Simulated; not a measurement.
# Timings for YAgO2: PBE, HSE06 and more

The system is a crystal of composition YAgO2. A run at the HSE06 level (4 atoms, 6×6×6 k mesh) needed 2.4 min, on 4 threads of an Intel Xeon Platinum 8375C (Ice Lake). Every run below took under five minutes.

Cell: 4 atoms, space group R-3m, edges of 6.527 Å, angles of 31.1°, 16.49 Å³ per atom. Single points, computed with an electronic-structure code. Settings: a 6×6×6 k mesh; no spin polarisation.
- PBE (plane waves to 420 eV with PAW; also bands on a path and Wannier functions): 13 s on 4 threads of an Intel Xeon Platinum 8375C (Ice Lake); gap 2.51 eV
- r²SCAN (plane waves to 500 eV with PAW; also forces and stress): 4.4 s on 4 threads of an Arm Neoverse N1; gap 2.86 eV, pressure 0.0 GPa, largest force 0.000 eV/Å
- HSE06 (plane waves to 420 eV with PAW; also forces, stress and bands on a path): 2.4 min on 4 threads of an Intel Xeon Platinum 8375C (Ice Lake); gap 3.83 eV, pressure 0.1 GPa, largest force 0.045 eV/Å

No ratio to PBE is drawn for r²SCAN or HSE06, since the runs differ in hardware or settings. From PBE to HSE06 the gap goes from 2.51 to 3.83 eV.

Starting cell: 4 atoms, space group R-3m, edges of 6.315 Å, angles of 30.9°, 14.74 Å³ per atom. Relaxation of cell and atoms, computed with an electronic-structure code. Settings: plane waves to 500 eV with PAW; a 6×6×6 k mesh; no spin polarisation. r²SCAN took 40 s on 1 thread of an Arm Neoverse V1. Result: relaxed volume 16.48 Å³/atom, gap 2.87 eV.

The HSE06 run was launched with `dft run input.yaml --threads 4 --pin off --max-ram 3686MiB --backend cpu --events-out ev --progress --plain --runs-dir out`.

Times are wall-clock times, each measured once on a host shared with other jobs, which makes it rough. The times of the program are those of a development build of December 2026. Gaps are read on the k mesh, which can miss the band edges. Results belong to these settings; their convergence is not shown here.
